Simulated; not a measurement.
# C3H8AlBr: results and run times by method

C3H8AlBr (SMILES C[CH2][Al]([CH3])[Br]) has 13 atoms, and is taken here as neutral and with spin multiplicity 3, which need not be its ground state. A run at the PBE0/def2-SVPD level (189 basis functions) needed 37 s, on 2 threads of an Intel Xeon at 2.5 GHz (Skylake/Cascade Lake). Every run below took under a minute.

Neighbour distances: Al–Br 2.29 Å, Al–C 1.96 to 1.97 Å, C–C 1.54 Å, C–H 1.10 to 1.11 Å. Single point, run with an electronic-structure code. Settings: def2-SVPD (189 functions); unrestricted. PBE0 took 37 s on 2 threads of an Intel Xeon at 2.5 GHz (Skylake/Cascade Lake). Result: energy −2934.59667 hartree.

Another geometry was used too. Neighbour distances: Al–Br 2.27 Å, Al–C 1.98 to 2.00 Å, C–C 1.54 Å, C–H 1.09 to 1.10 Å. Single point, computed with an electronic-structure code. Settings: def2-SVP (132 functions); unrestricted; no search from other starts. r²SCAN-D4 took 9.6 s on 2 threads of an Intel Xeon at 2.5 GHz (Skylake/Cascade Lake). Result: energy −2935.04456 hartree.

The PBE0/def2-SVPD run was launched with `dft run input.yaml --threads 2 --pin off --max-ram 5220MiB --events-out events.jsonl --progress --plain --runs-dir runs`.

Times are wall-clock times, each measured once on a shared host, where other jobs can slow it. The program was a development build of December 2026, and later builds may differ in speed. Unless noted, its times include a search for a lower state from other starts. Results belong to these settings; their convergence is not shown here.
